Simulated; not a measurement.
What HF and r²SCAN cost for C2H4Al2F

C2H4Al2F has 9 atoms, and is taken here as neutral and with spin multiplicity 2. A run at the r²SCAN-D4/def2-SVP level (98 basis functions) needed 3.6 s, on 2 threads of an Arm Neoverse V1. Every run below took under ten seconds.

Neighbour distances include: Al–Al 2.56 Å, Al–F 1.66 Å, Al–C 2.08 to 2.19 Å, C–C 1.23 Å. Single points, run with an electronic-structure code. Settings: unrestricted. Hardware for each run: 2 threads of an Arm Neoverse V1.

Method     Basis                    Energy (hartree)  Wall time  Notes
r²SCAN-D4  def2-SVP (98 functions)  −662.84220        3.6 s      no search from other starts
HF         STO-3G (37 functions)    −653.07584        0.50 s

No cost ratio is given, since the runs differ in settings. ⟨S²⟩ of the unrestricted determinant reaches 0.91, against 0.75 for a pure spin state.

The r²SCAN-D4/def2-SVP run was launched with:
    dft run input.yaml --threads 2 --pin off --max-ram 4350MiB --events-out events.jsonl --progress --plain --runs-dir runs

Each time is the wall time of a single run on a host shared with other jobs, which makes it rough. The program was a development build of December 2026, and later builds may differ in speed. Unless noted, its times include a search for a lower state from other starts. The results hold for the settings shown, and need not be converged.
